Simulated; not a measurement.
What PBE and CCSD(T) cost for PH3Br

PH3Br (SMILES P.[Br-]) has 5 atoms, and is taken here with a charge of −1 and with spin multiplicity 1. A run at the CCSD(T)/def2-TZVPPD level (156 basis functions) needed 25 s, on 2 threads of an Arm Neoverse V1. Every run below took under a minute.

Neighbour distances: P–H 1.42 to 1.44 Å. No bond of normal length joins Br and PH3, which come within 2.49 Å. Single points, computed with an electronic-structure code. Each one ran with 2 threads of an Arm Neoverse V1.

Method     Basis                        Energy (hartree)  Correlation energy (hartree)  Wall time  Notes
BLYP-D4    def2-TZVPPD (156 functions)  −2917.42179       –                             1.5 s
PBE-D4     def2-TZVPPD (156 functions)  −2916.84681       –                             1.4 s
B97M-V     def2-TZVPPD (156 functions)  −2916.84671       –                             7.5 s
r²SCAN-D4  def2-TZVPPD (156 functions)  −2917.35340       –                             3.3 s
HF         STO-3G (30 functions)        −2883.17529       –                             0.10 s
B3LYP-D4   def2-TZVPPD (156 functions)  −2917.46061       –                             2.1 s
HSE06-D4   def2-TZVPPD (156 functions)  −2916.96447       –                             2.1 s
ωB97M-V    def2-TZVPPD (156 functions)  −2917.21850       –                             7.0 s
B2PLYP     def2-TZVPPD (156 functions)  −2916.88660       –                             3.4 s      14 frozen orbitals
MP2        def2-QZVPPD (273 functions)  −2915.82535       −0.79386                      8.0 s      14 frozen orbitals
CCSD(T)    def2-TZVPPD (156 functions)  −2915.48544       −0.51248                      25 s       14 frozen orbitals

At the same numerical settings on the same kind of machine, ωB97M-V/def2-TZVPPD took about 5.0 times as long as PBE-D4/def2-TZVPPD, B2PLYP/def2-TZVPPD about 2.4 times and CCSD(T)/def2-TZVPPD about 18 times. No ratio to PBE-D4/def2-TZVPPD is drawn for MP2/def2-QZVPPD, since the runs differ in settings.

The CCSD(T)/def2-TZVPPD run was launched with:
    dft run in.yaml --threads 2 --pin off --events-out ev --progress --plain --max-ram 5222MiB

Each time is the wall time of a single run on a shared host, where other jobs can slow it. The times of the program are those of a development build of December 2026. Unless noted, its times include a search for a lower state from other starts. Results belong to these settings; their convergence is not shown here.
